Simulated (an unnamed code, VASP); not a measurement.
How long does r²SCAN take for HfV?

The system is a crystal of composition HfV. A relaxation of cell and atoms at the r²SCAN level (2 atoms, 12×12×12 k mesh) needed 2.6 min in the unnamed code, on 1 thread of an Arm Neoverse V1.

Starting cell: 2 atoms, space group Pm-3m, edges of 3.353 Å, angles of 90°, 18.85 Å³ per atom. Relaxation of cell and atoms, computed with the unnamed code. Further output: populations. Settings: plane waves to 500 eV with PAW; a 12×12×12 k mesh; spin-polarised. r²SCAN took 2.6 min on 1 thread of an Arm Neoverse V1. Result: relaxed volume 18.78 Å³/atom, no gap, net moment 2.92 μB.

Starting cell: 2 atoms, space group Pm-3m, edges of 3.255 Å, angles of 90°, 17.24 Å³ per atom. Relaxation of cell and atoms, run with VASP 6.6.1. Further output: populations. Settings: plane waves to 500 eV with PAW (Hf_pv, V_sv); a 14×14×14 k mesh; spin-polarised; PBEsol. Result: relaxed volume 17.33 Å³/atom, no gap, net moment 1.92 μB.

The r²SCAN run was launched with:
    dft run input.yaml --threads 1 --pin off --max-ram 2560MiB --backend cpu --events-out ev --progress --plain --runs-dir out

Each time is the wall time of a single run on a host shared with other jobs, which makes it rough. The unnamed code was a development build of December 2026, and later builds may differ in speed. With spin, its times can include a search for a lower state. Some runs may not have reached the lowest state. The results hold for the settings shown, and need not be converged.
